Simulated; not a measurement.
# C2H4BFO at 11 levels of theory: results, times and hardware

C2H4BFO (SMILES C=C(O)BF) has 9 atoms, and is taken here as neutral and with spin multiplicity 1. A run at the CCSD(T)/def2-TZVPP level (211 basis functions) took 1.7 min, on 2 threads of an Arm Neoverse V2. Every run below took under five minutes.

Neighbour distances include: C–O 1.36 Å, B–F 1.32 Å, C–C 1.34 Å, B–C 1.55 Å. Single points, computed with an electronic-structure code. Each run used 2 threads of an Arm Neoverse V2.

| Method | Basis | Energy (hartree) | Correlation energy (hartree) | HOMO–LUMO gap (eV) | Dipole (D) | Wall time | Notes |
| --- | --- | --- | --- | --- | --- | --- | --- |
| BLYP-D4 | def2-TZVPP (211 functions) | −278.63004 | – | 3.69 | – | 2.0 s |  |
| revPBE-D4 | def2-TZVPP (211 functions) | −278.61005 | – | 3.72 | – | 2.0 s |  |
| B97M-V | def2-TZVPP (211 functions) | −278.63516 | – | 4.18 | – | 9.5 s |  |
| r²SCAN-D4 | def2-TZVPP (211 functions) | −278.53931 | – | 4.13 | 2.53 | 4.7 s | also forces |
| CAM-B3LYP-D4 | def2-TZVPP (211 functions) | −278.58079 | – | 8.26 | – | 3.0 s |  |
| HSE06-D4 | def2-TZVPP (211 functions) | −278.36329 | – | 5.04 | – | 2.9 s |  |
| PBE0-D4 | def2-TZVPP (211 functions) | −278.37718 | – | 5.83 | – | 2.6 s |  |
| PBE-QIDH | def2-TZVPP (211 functions) | −278.33296 | – | – | – | 6.0 s | 5 frozen orbitals |
| MP2 | def2-QZVPP (405 functions) | −278.18596 | −0.97158 | – | – | 22 s | 5 frozen orbitals |
| RPA@PBE | def2-TZVPP (211 functions) | −278.57139 | −1.42544 | – | – | 6.0 s | 5 frozen orbitals |
| CCSD(T) | def2-TZVPP (211 functions) | −278.16319 | −0.96147 | – | – | 1.7 min | 5 frozen orbitals |

On like hardware and at like settings, PBE-QIDH/def2-TZVPP took about 2.9 times as long as BLYP-D4/def2-TZVPP, RPA@PBE/def2-TZVPP about 2.9 times and CCSD(T)/def2-TZVPP about 50 times. No ratio to BLYP-D4/def2-TZVPP is drawn for r²SCAN-D4/def2-TZVPP or MP2/def2-QZVPP, since the runs differ in settings.

Neighbour distances at the start include: C–O 1.36 Å, B–F 1.33 Å, C–C 1.36 Å, B–C 1.56 Å. Geometry optimisations, run with an electronic-structure code.

| Method | Basis | Energy (hartree) | Dipole (D) | Wall time | Hardware |
| --- | --- | --- | --- | --- | --- |
| r²SCAN-D4 | def2-SVP (90 functions) | −278.20505 | 2.43 | 32 s | 1 thread, Arm Neoverse V1 |
| PBE0-D4 | def2-TZVP (179 functions) | −278.37478 | 2.62 | 19 s | 2 threads, Arm Neoverse V2 |

No ratio is drawn from the two times, since the runs differ in hardware and settings.

The CCSD(T)/def2-TZVPP run was launched with `dft run in.yaml --threads 2 --pin off --events-out ev --progress --plain --max-ram 4352MiB`.

Times are wall-clock times, each measured once on a host shared with other jobs, which makes it rough. The times of the program are those of a development build of December 2026. Unless noted, its times include a search for a lower state from other starts. The results hold for the settings shown, and need not be converged.
